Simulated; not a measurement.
# CH3FOSeSi at 8 levels of theory: results, times and hardware

CH3FOSeSi (SMILES FC1([SeH])O[SiH2]1) has 8 atoms, and is taken here as neutral and with spin multiplicity 1. A run at the CCSD(T)/def2-TZVPP level (225 basis functions) needed 2.8 min, on 4 threads of an Arm Neoverse V1.

Neighbour distances include: C–Se 1.94 Å, Si–O 1.69 Å, Si–C 1.82 Å, C–F 1.36 Å. Single points, run with an electronic-structure code. Hardware for each run: 4 threads of an Arm Neoverse V1.

| Method | Basis | Energy (hartree) | Correlation energy (hartree) | HOMO–LUMO gap (eV) | Dipole (D) | Wall time | Notes |
| --- | --- | --- | --- | --- | --- | --- | --- |
| PBE-D4 | def2-TZVPP (225 functions) | −2905.37603 | – | 3.65 | 2.64 | 2.5 s | also forces |
| r²SCAN-D4 | def2-TZVPP (225 functions) | −2905.96214 | – | 4.11 | 2.82 | 5.5 s | also forces |
| B3LYP-D4 | def2-TZVPP (225 functions) | −2906.16108 | – | 5.16 | 2.99 | 4.9 s | also forces |
| PBE0-D4 | def2-TZVPP (225 functions) | −2905.47404 | – | 5.60 | – | 3.3 s |  |
| ωB97X-V | def2-TZVPP (225 functions) | −2905.75725 | – | 9.93 | – | 8.5 s |  |
| B2PLYP | def2-TZVPP (225 functions) | −2905.46027 | – | – | – | 6.0 s | 17 frozen orbitals |
| MP2 | def2-QZVPP (420 functions) | −2904.22089 | −1.40204 | – | – | 21 s | 17 frozen orbitals |
| CCSD(T) | def2-TZVPP (225 functions) | −2903.85149 | −1.09895 | – | – | 2.8 min | 17 frozen orbitals |

At the same numerical settings on the same kind of machine, r²SCAN-D4/def2-TZVPP took about 2.2 times as long as PBE-D4/def2-TZVPP, and B3LYP-D4/def2-TZVPP about 2.0 times. No ratio to PBE-D4/def2-TZVPP is drawn for the other higher levels, since the runs differ in settings.

The CCSD(T)/def2-TZVPP run was launched with `dft run in.yaml --threads 4 --pin off --events-out ev --progress --plain --max-ram 10444MiB`.

Each time is the wall time of a single run on a host shared with other jobs, which makes it rough. The times of the program are those of a development build of December 2026. Unless noted, its times include a search for a lower state from other starts. Results belong to these settings; their convergence is not shown here.
